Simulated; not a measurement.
# The cost of calculations on C35H22N2

C35H22N2 has 59 atoms, and is taken here with a charge of +1 and with spin multiplicity 2. A run at the PBE0-D4/def2-SVP level (628 basis functions) finished in 7.5 s, on one NVIDIA H100 GPU and 2 threads of an AMD EPYC 7R13 (Zen 3). Every run below took under ten seconds.

Neighbour distances: C–N 1.17 to 1.45 Å, C–C 1.23 to 1.42 Å, C–H 1.09 to 1.11 Å. Single points, run with an electronic-structure code. Settings: def2-SVP (628 functions); unrestricted; no search from other starts; density fitting. Hardware for each run: one NVIDIA H100 GPU and 2 threads of an AMD EPYC 7R13 (Zen 3).
- PBE-D4 (started from an earlier run): 6.0 s; energy −1453.24041 hartree
- PBE0-D4: 7.5 s; energy −1453.31511 hartree

No ratio is drawn from the two times, since the runs differ in settings.

The PBE0-D4 run was launched with `dft run in.yaml --threads 2 --pin off --events-out ev --progress --plain --max-ram 31744MiB --backend cuda --devices 0, --max-vram 18GiB`.

Times are wall-clock times, each measured once on a shared host, where other jobs can slow it. Other jobs may have used the GPU too. The times of the program are those of a development build of December 2026. The results hold for the settings shown, and need not be converged.
